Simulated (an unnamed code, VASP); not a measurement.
# SrC2 at 11 levels of theory: results, times and hardware

The system is a crystal of composition SrC2. A run at the G₀W₀@PBE level (3 atoms, 4×4×4 k mesh) needed 39 s in the unnamed code, on 2 threads of an AMD EPYC 7B13 (Zen 3).

Cell: 3 atoms, space group I4/mmm, edges of 4.471 Å, angles of 125.4°, 125.4° and 80.9°, 19.08 Å³ per atom. Single points, computed with the unnamed code. Settings: no spin polarisation.

| Method | Basis | k mesh | Gap (eV) | Pressure (GPa) | Largest force (eV/Å) | Correlation energy (eV/atom) | Wall time | Hardware | Notes |
| --- | --- | --- | --- | --- | --- | --- | --- | --- | --- |
| PBE | PAW, 420 eV | 8×8×8 | 1.69 | 1.1 | 0.625 | – | 2.1 s | 2 threads, Arm Neoverse V2 | also forces, stress, bands on a path and fields on a grid |
| r²SCAN | PAW, 500 eV | 6×6×6 | 2.03 | 0.0 | 0.003 | – | 1.3 s | 4 threads, Arm Neoverse V2 | also forces and stress |
| HSE06 | PAW, 420 eV | 4×4×4 | 2.97 | −0.3 | 0.224 | – | 4.5 s | 4 threads, Arm Neoverse V2 | also forces and stress |
| PBE0 | PAW, 420 eV | 6×6×6 | 3.71 | −0.4 | 0.252 | – | 56 s | 2 threads, Arm Neoverse V2 | also forces, stress and bands on a path |
| RPA@PBE | norm-conserving potentials, 1116 eV | 4×4×4 | – | – | – | −9.658 | 5.7 min | 1 × NVIDIA H100 + 2 threads, AMD EPYC 7R13 (Zen 3) | response to 283 eV, extrapolated; also fields on a grid |
| G₀W₀@HSE06 | PAW, 420 eV | 4×4×4 | 4.13 | – | – | – | 92 s | 2 threads, AMD EPYC 7B13 (Zen 3) | 215 empty bands; screening to 140 eV; contour deformation |
| G₀W₀@LDA | PAW, 420 eV | 4×4×4 | 3.41 | – | – | – | 40 s | 2 threads, AMD EPYC 7B13 (Zen 3) | 215 empty bands; screening to 140 eV; contour deformation |
| G₀W₀@PBE | PAW, 420 eV | 4×4×4 | 3.47 | – | – | – | 39 s | 2 threads, AMD EPYC 7B13 (Zen 3) | 215 empty bands; screening to 140 eV; contour deformation |

No ratio to PBE is drawn for the higher levels, since the runs differ in hardware or settings. The 4.13 eV of G₀W₀@HSE06 is a quasiparticle gap; its starting point has 2.97 eV.

Another cell: 3 atoms, space group I4/mmm, edges of 4.462 Å, angles of 125.1°, 125.1° and 81.4°, 19.09 Å³ per atom. Single points, computed with VASP 6.6.1. Settings: no spin polarisation.

| Method | Basis | k mesh | Gap (eV) | Pressure (GPa) | Largest force (eV/Å) | Hardware | Notes |
| --- | --- | --- | --- | --- | --- | --- | --- |
| PBE | PAW (C, Sr_sv), 520 eV | 9×9×9 | 1.97 | 7.4 | 6.734 | 1 MPI rank, Intel Xeon Platinum 8488C (Sapphire Rapids) | also forces and stress |
| r²SCAN | PAW (C, Sr_sv), 660 eV | 4×4×4 | 2.29 | 6.2 | 6.180 | 1 MPI rank, AMD EPYC (Zen 5) | also forces, stress and fields on a grid |
| B3LYP | PAW (C, Sr_sv), 520 eV | 4×4×4 | 3.74 | 7.0 | 5.430 | 1 MPI rank, AMD EPYC (Zen 5) | also forces and stress |
| G₀W₀@PBE | PAW (C_GW, Sr_sv_GW), 450 eV | 4×4×4 | 3.66 | – | – | 1 MPI rank, Intel Xeon Platinum 8488C (Sapphire Rapids) | 120 bands; screening to 90 eV; PRECFOCK = Fast |
| evGW₀@PBEsol | PAW (C_GW, Sr_sv_GW), 500 eV | 4×4×4 | 4.21 | – | – | 4 MPI ranks, Intel Xeon 6975P-C (Granite Rapids) | 247 bands; screening to 150 eV; 4 iterations; PRECFOCK = Fast |

The 3.66 eV of G₀W₀@PBE is a quasiparticle gap; its starting point has 1.95 eV. The forces show that the atoms are well away from equilibrium.

Starting cell: 3 atoms, space group I4/mmm, edges of 4.471 Å, angles of 125.4°, 125.4° and 80.9°, 19.08 Å³ per atom. Relaxation of cell and atoms, run with the unnamed code. Settings: plane waves to 420 eV with PAW; a 6×6×6 k mesh; no spin polarisation. HSE06 took 76 s on 2 threads of an Arm Neoverse V2. Result: relaxed volume 19.09 Å³/atom, gap 2.99 eV.

Cell: 3 atoms, space group I4/mmm, edges of 4.462 Å, angles of 125.1°, 125.1° and 81.4°, 19.09 Å³ per atom. Single points, run with the unnamed code. Settings: plane waves to 420 eV with PAW; a 6×6×6 k mesh; no spin polarisation.

| Method | Gap (eV) | Pressure (GPa) | Largest force (eV/Å) | Wall time | Hardware | Notes |
| --- | --- | --- | --- | --- | --- | --- |
| PBE | 1.94 | 7.0 | 6.554 | 2.9 s | 1 thread, Intel Xeon at 2.5 GHz (Skylake/Cascade Lake) | also forces and stress |
| PBE0 | 3.97 | 5.7 | 5.782 | 43 s | 1 × NVIDIA H100 + 2 threads, AMD EPYC 7R13 (Zen 3) | also forces, stress and bands on a path |
| G₀W₀@PBEsol | 3.84 | – | – | 60 s | 1 × NVIDIA H100 + 2 threads, AMD EPYC 7R13 (Zen 3) | 424 empty bands; screening to 220 eV; contour deformation |

No ratio to PBE is drawn for PBE0 or G₀W₀@PBEsol, since the runs differ in hardware and settings. From PBE to PBE0 the gap goes from 1.94 to 3.97 eV. The 3.84 eV of G₀W₀@PBEsol is a quasiparticle gap; its starting point has 1.82 eV. The forces show that the atoms are well away from equilibrium.

The G₀W₀@PBE (unnamed code) run was launched with `dft run input.yaml --threads 2 --pin off --max-ram 3686MiB --backend cpu --events-out ev --progress --plain --runs-dir out`.

Each time is the wall time of a single run on a shared host, where other jobs can slow it. Other jobs may have used the GPU too. The unnamed code was a development build of December 2026, and later builds may differ in speed. Gaps are read on the k mesh, which can miss the band edges. Results belong to these settings; their convergence is not shown here.
